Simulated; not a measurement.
Mg5S4I2: results and run times by method

Mg5S4I2 has 11 atoms, and is taken here with a charge of +1 and with spin multiplicity 2. A run at the PBE0-D4/def2-TZVP level (408 basis functions) needed 12 s, on one NVIDIA H100 GPU and 2 threads of an AMD EPYC 7R13 (Zen 3). Every run below took under a minute.

Neighbour distances: Mg–I 2.71 to 2.94 Å, Mg–S 2.32 to 2.52 Å, Mg–Mg 3.02 to 3.29 Å. Single points, run with an electronic-structure code. Settings: def2-TZVP (408 functions); unrestricted; no search from other starts; density fitting; core potential. Each one ran with one NVIDIA H100 GPU and 2 threads of an AMD EPYC 7R13 (Zen 3).

Method   Energy (hartree)  Wall time  Notes
PBE-D4   −3187.70105       11 s       started from an earlier run
PBE0-D4  −3187.97693       12 s
ωB97X-V  −3188.56293       17 s       started from an earlier run

No ratio to PBE-D4 is drawn for PBE0-D4 or ωB97X-V, because of different settings or a start from an earlier run.

The PBE0-D4 run was launched with:
    dft run in.yaml --threads 2 --pin off --events-out ev --progress --plain --max-ram 32768MiB --backend cuda --devices 0, --max-vram 18GiB

Each time is the wall time of a single run on a host shared with other jobs, which makes it rough. Other jobs may have used the GPU too. The program was a development build of December 2026, and later builds may differ in speed. Results belong to these settings; their convergence is not shown here.
